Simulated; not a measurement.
# What PBEsol and B3LYP cost for CH3FSeSi

CH3FSeSi has 7 atoms, and is taken here with a charge of −1 and with spin multiplicity 2. A run at the B3LYP/cc-pVDZ level (88 basis functions) took 7.0 s, on 2 threads of an Arm Neoverse V1. Every run below took under a minute.

Neighbour distances include: Si–Se 2.20 Å, C–Se 2.05 Å, Si–F 1.59 Å, Si–C 1.82 Å. Single points with forces, computed with an electronic-structure code. Each one ran with 2 threads of an Arm Neoverse V1.
- PBEsol (cc-pVTZ, 179 functions; restricted open-shell): 15 s; energy −2827.66492 hartree
- B3LYP (cc-pVDZ, 88 functions; unrestricted): 7.0 s; energy −2830.81282 hartree

No cost ratio is given, since the runs differ in settings.

The B3LYP/cc-pVDZ run was launched with `dft run in.yaml --threads 2 --pin off --events-out ev --progress --plain --max-ram 4352MiB`.

Each time is the wall time of a single run on a host shared with other jobs, which makes it rough. The program was a development build of December 2026, and later builds may differ in speed. Unless noted, its times include a search for a lower state from other starts. The results hold for the settings shown, and need not be converged.
